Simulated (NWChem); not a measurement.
# How long does PBE0 take for GeSiH3OCl2F?

GeSiH3OCl2F (SMILES F[Si](Cl)(Cl)[O][GeH3]) has 9 atoms, and is taken here as neutral and with spin multiplicity 1. A run at the PBE0/def2-SVP level (129 basis functions) needed 34 s in NWChem, on 1 thread of an Intel Xeon 6975P-C (Granite Rapids). Every run below took under a minute.

Neighbour distances include: Ge–O 1.79 Å, Si–Cl 2.03 Å, Si–F 1.58 Å, Si–O 1.59 Å. Single points with forces, run with NWChem 7.3.0. Settings: def2-SVP (129 functions). Each run used 1 thread of an Intel Xeon 6975P-C (Granite Rapids).

| Method | Energy (hartree) | HOMO–LUMO gap (eV) | Dipole (D) | Wall time |
| --- | --- | --- | --- | --- |
| HF | −3458.80501 | – | – | 34 s |
| PBE0 | −3462.35411 | 8.90 | 3.08 | 34 s |

No ratio is drawn from the two times, since the runs differ in settings.

The PBE0 run was launched with `nwchem cl2fgeh3osi.nw > cl2fgeh3osi.out`.

Times are wall-clock times, each measured once on a host shared with other jobs, which makes it rough. Results belong to these settings; their convergence is not shown here.
